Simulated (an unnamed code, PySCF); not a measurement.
# Timings for C4HFN2Se: r²SCAN and more

C4HFN2Se (SMILES C#Cc1nnc(F)[se]1) has 9 atoms, and is taken here as neutral and with spin multiplicity 1.

Neighbour distances include: C–Se 1.90 to 1.94 Å, C–F 1.31 Å, N–N 1.31 Å, C–N 1.28 Å. Single points, computed with the unnamed code. Each run used 4 threads of an Arm Neoverse V1.

| Method | Basis | Energy (hartree) | Wall time | Notes |
| --- | --- | --- | --- | --- |
| r²SCAN-D4 | def2-SVP (135 functions) | −2763.04564 | 2.0 s | no search from other starts |
| HF | STO-3G (54 functions) | −2729.12742 | 0.28 s |  |

No cost ratio is given, since the runs differ in settings.

Neighbour distances include: C–Se 1.90 to 1.94 Å, C–F 1.31 Å, N–N 1.31 Å, C–N 1.28 Å. NMR calculation with field gradients and fields on a grid, computed with PySCF 2.14.0 (with in-house routines). Settings: pcSseg-1 (165 functions); density fitting; PBE0. Result: mean C shielding 55.8 ppm, mean H shielding 28.16 ppm, HOMO–LUMO gap 5.57 eV.

The r²SCAN-D4/def2-SVP run was launched with `dft run input.yaml --threads 4 --pin off --max-ram 7830MiB --events-out events.jsonl --progress --plain --runs-dir runs`.

Times are wall-clock times, each measured once on a shared host, where other jobs can slow it. The unnamed code was a development build of December 2026, and later builds may differ in speed. Unless noted, its times include a search for a lower state from other starts. Results belong to these settings; their convergence is not shown here.
